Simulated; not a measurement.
The cost of calculations on C4H4Se

C4H4Se (SMILES C=CC#C[SeH]) has 9 atoms, and is taken here as neutral and with spin multiplicity 1. A run at the CCSD(T)/def2-TZVPP level (228 basis functions) finished in 2.3 min, on 4 threads of an Arm Neoverse V2. Every run below took under five minutes.

Neighbour distances: C–Se 1.82 Å, C–C 1.21 to 1.41 Å, Se–H 1.47 Å, C–H 1.08 to 1.09 Å. Single points, run with an electronic-structure code. Hardware for each run: 4 threads of an Arm Neoverse V2.

Method     Basis                       Energy (hartree)  Correlation energy (hartree)  HOMO–LUMO gap (eV)  Dipole (D)  Wall time  Notes
PBE-D4     def2-TZVPP (228 functions)  −2555.78928       –                             3.59                0.50        2.2 s      also forces
r²SCAN-D4  def2-TZVPP (228 functions)  −2556.24072       –                             3.93                0.53        4.6 s      also forces
PBE0-D4    def2-TZVPP (228 functions)  −2555.87392       –                             5.45                –           2.6 s
ωB97M-V    def2-TZVPP (228 functions)  −2556.14287       –                             9.47                0.59        9.5 s      also forces
ωB97X-V    def2-TZVPP (228 functions)  −2556.07235       –                             9.66                –           6.5 s
B2PLYP     def2-TZVPP (228 functions)  −2555.83125       –                             –                   –           5.5 s      13 frozen orbitals
MP2        def2-QZVPP (437 functions)  −2554.89411       −1.23194                      –                   –           20 s       13 frozen orbitals
CCSD(T)    def2-TZVPP (228 functions)  −2554.56723       −0.95880                      –                   –           2.3 min    13 frozen orbitals

With matching settings and hardware, r²SCAN-D4/def2-TZVPP took about 2.1 times as long as PBE-D4/def2-TZVPP, and ωB97M-V/def2-TZVPP about 4.4 times. No ratio to PBE-D4/def2-TZVPP is drawn for the other higher levels, since the runs differ in settings.

The CCSD(T)/def2-TZVPP run was launched with:
    dft run in.yaml --threads 4 --pin off --events-out ev --progress --plain --max-ram 10444MiB

Times are wall-clock times, each measured once on a shared host, where other jobs can slow it. The program was a development build of December 2026, and later builds may differ in speed. Unless noted, its times include a search for a lower state from other starts. Results belong to these settings; their convergence is not shown here.
